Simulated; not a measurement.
Timings for LiBH4S: HF and r²SCAN

LiBH4S has 7 atoms, and is taken here as neutral and with spin multiplicity 1. A run at the r²SCAN-D4/def2-SVP level (61 basis functions) finished in 1.4 s, on 1 thread of an Arm Neoverse V1. Every run below took under ten seconds.

Neighbour distances: B–S 1.73 Å, Li–S 2.18 Å, B–H 1.17 to 1.19 Å. No bond of normal length joins LiBH2S, H and H, which come within 0.82 Å. Single points, run with an electronic-structure code. Each one ran with 1 thread of an Arm Neoverse V1.

Method     Basis                    Energy (hartree)  Wall time  Notes
r²SCAN-D4  def2-SVP (61 functions)  −432.77162        1.4 s      no search from other starts
HF         STO-3G (23 functions)    −427.20477        0.10 s

No ratio is drawn from the two times, since the runs differ in settings.

The r²SCAN-D4/def2-SVP run was launched with:
    dft run input.yaml --threads 1 --pin off --max-ram 2610MiB --events-out events.jsonl --progress --plain --runs-dir runs

Times are wall-clock times, each measured once on a host shared with other jobs, which makes it rough. The times of the program are those of a development build of December 2026. Unless noted, its times include a search for a lower state from other starts. Results belong to these settings; their convergence is not shown here.
